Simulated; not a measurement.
# How long does CCSD(T) take for CH5F3GeOSi?

CH5F3GeOSi (SMILES O[SiH2][GeH2][C](F)(F)F) has 12 atoms, and is taken here as neutral and with spin multiplicity 1. A run at the CCSD(T)/def2-SVP level (145 basis functions) finished in 1.7 min, on 2 threads of an Intel Xeon at 2.5 GHz (Skylake/Cascade Lake). Every run below took under five minutes.

Neighbour distances include: Ge–Si 2.40 Å, Ge–C 2.02 Å, Si–O 1.67 Å, C–F 1.34 to 1.37 Å. Single points, computed with an electronic-structure code. Each run used 2 threads of an Intel Xeon at 2.5 GHz (Skylake/Cascade Lake).
- MP2 (def2-TZVPP, 315 functions; 19 frozen orbitals): 29 s; energy −2780.02208 hartree, correlation energy −1.52582 hartree
- CCSD(T) (def2-SVP, 145 functions; 19 frozen orbitals): 1.7 min; energy −2778.86901 hartree, correlation energy −1.26285 hartree

No ratio is drawn from the two times, since the runs differ in settings.

Another geometry was used too. Neighbour distances include: Ge–Si 2.37 Å, Ge–C 2.01 Å, Si–O 1.61 Å, C–F 1.34 to 1.36 Å. Single point, run with an electronic-structure code. Settings: def2-SVP (145 functions); no search from other starts. r²SCAN-D4 took 6.9 s on 2 threads of an Intel Xeon at 2.5 GHz (Skylake/Cascade Lake). Result: energy −2781.50968 hartree, HOMO–LUMO gap 6.23 eV.

The CCSD(T)/def2-SVP run was launched with `dft run input.yaml --threads 2 --pin off --max-ram 5220MiB --events-out events.jsonl --progress --plain --runs-dir runs`.

Each time is the wall time of a single run on a host shared with other jobs, which makes it rough. The times of the program are those of a development build of December 2026. Unless noted, its times include a search for a lower state from other starts. The results hold for the settings shown, and need not be converged.
